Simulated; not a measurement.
AlGeNO: results and run times by method

AlGeNO has 4 atoms, and is taken here as neutral and with spin multiplicity 1. A run at the CCSD(T)/def2-TZVPP level (152 basis functions) finished in 37 s, on 1 thread of an AMD EPYC (Zen 3). Every run below took under a minute.

Neighbour distances: Ge–N 1.67 Å, Al–O 1.61 Å, Al–N 1.76 Å. Single points, run with an electronic-structure code. Each run used 1 thread of an AMD EPYC (Zen 3).

Method   Basis                       Energy (hartree)  Correlation energy (hartree)  HOMO–LUMO gap (eV)  Dipole (D)  Wall time  Notes
PBE0     def2-TZVPD (174 functions)  −2448.96944       –                             4.39                7.83        18 s       also forces
CCSD(T)  def2-TZVPP (152 functions)  −2447.43070       −0.76644                      –                   –           37 s       16 frozen orbitals

No cost ratio is given, since the runs differ in settings.

Another geometry was used too. Neighbour distances: Ge–N 1.67 Å, Al–O 1.57 Å, Al–N 1.79 Å. Single point, run with an electronic-structure code. Settings: def2-SVP (78 functions); no search from other starts. r²SCAN-D4 took 5.4 s on 1 thread of an AMD EPYC (Zen 3). Result: energy −2448.88505 hartree.

The CCSD(T)/def2-TZVPP run was launched with:
    dft run input.yaml --threads 1 --pin off --max-ram 2610MiB --events-out events.jsonl --progress --plain --runs-dir runs

Times are wall-clock times, each measured once on a shared host, where other jobs can slow it. The times of the program are those of a development build of December 2026. Unless noted, its times include a search for a lower state from other starts. The results hold for the settings shown, and need not be converged.
